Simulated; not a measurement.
# C4H12AuP: results and run times by method

C4H12AuP has 18 atoms, and is taken here with a charge of +1 and with spin multiplicity 2. A run at the B2PLYP/def2-TZVPP level finished in 12 s, on 8 threads of an Intel Xeon Platinum 8488C (Sapphire Rapids). Every run below took under a minute.

Neighbour distances: Au–P 2.30 Å, Au–C 2.14 Å, C–P 1.80 Å, C–H 1.09 to 1.10 Å. Single points, run with an electronic-structure code. Settings: def2-TZVPP; unrestricted; core potential. Each run used 8 threads of an Intel Xeon Platinum 8488C (Sapphire Rapids).

| Method | Energy (hartree) | Wall time | Notes |
| --- | --- | --- | --- |
| LDA | −633.60261 | 3.3 s |  |
| PBE-D4 | −636.26098 | 5.2 s |  |
| r²SCAN-D4 | −636.53815 | 7.5 s |  |
| B3LYP-D4 | −636.69711 | 7.7 s |  |
| PBE0-D4 | −636.27306 | 8.2 s |  |
| ωB97M-V | −636.36910 | 21 s |  |
| B2PLYP | −636.16828 | 12 s | 9 frozen orbitals |

No ratio to PBE-D4 is drawn for the higher levels, because of searches for a lower state.

The B2PLYP run was launched with `dft run input.yaml --threads 8 --pin off --max-ram 22528MiB --backend cpu --events-out ev --progress --plain --runs-dir out`.

Each time is the wall time of a single run on a host shared with other jobs, which makes it rough. The program was a development build of December 2026, and later builds may differ in speed. Unless noted, its times include a search for a lower state from other starts. Results belong to these settings; their convergence is not shown here.
